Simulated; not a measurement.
# How long does r²SCAN take for CH5AlMgSn?

CH5AlMgSn has 9 atoms, and is taken here as neutral and with spin multiplicity 1. A run at the r²SCAN-D4/def2-SVP level (101 basis functions) needed 2.2 s, on 2 threads of an Arm Neoverse V1. Every run below took under ten seconds.

Neighbour distances include: Sn–C 2.19 Å, Mg–Al 2.50 Å, Al–C 2.04 Å, Sn–H 1.95 Å. Single points, run with an electronic-structure code. Each one ran with 2 threads of an Arm Neoverse V1.
- r²SCAN-D4 (def2-SVP, 101 functions; no search from other starts; core potential): 2.2 s; energy −697.66851 hartree
- HF (STO-3G, 55 functions): 0.46 s; energy −6439.59717 hartree

No ratio is drawn from the two times, since the runs differ in settings.

The r²SCAN-D4/def2-SVP run was launched with `dft run input.yaml --threads 2 --pin off --max-ram 4350MiB --events-out events.jsonl --progress --plain --runs-dir runs`.

Each time is the wall time of a single run on a shared host, where other jobs can slow it. The program was a development build of December 2026, and later builds may differ in speed. Unless noted, its times include a search for a lower state from other starts. Results belong to these settings; their convergence is not shown here.
